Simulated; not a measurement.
# Si2H3SeCl: results and run times by method

Si2H3SeCl (SMILES [SiH3][Si+](Cl)[Se]) has 7 atoms, and is taken here with a charge of +1 and with spin multiplicity 2. A run at the r²SCAN-D4/def2-SVP level (101 basis functions) needed 2.5 s, on 2 threads of an Intel Xeon 6975P-C (Granite Rapids). Every run below took under ten seconds.

Neighbour distances: Si–Se 2.12 Å, Si–Cl 1.97 Å, Si–Si 2.47 Å, Si–H 1.46 Å. Single points, run with an electronic-structure code. Settings: unrestricted. Each one ran with 2 threads of an Intel Xeon 6975P-C (Granite Rapids).
- r²SCAN-D4 (def2-SVP, 101 functions; no search from other starts): 2.5 s; energy −3441.57449 hartree
- HF (STO-3G, 48 functions): 0.93 s; energy −3400.94935 hartree

No cost ratio is given, since the runs differ in settings.

The r²SCAN-D4/def2-SVP run was launched with `dft run input.yaml --threads 2 --pin off --max-ram 4350MiB --events-out events.jsonl --progress --plain --runs-dir runs`.

Times are wall-clock times, each measured once on a host shared with other jobs, which makes it rough. The times of the program are those of a development build of December 2026. Unless noted, its times include a search for a lower state from other starts. The results hold for the settings shown, and need not be converged.
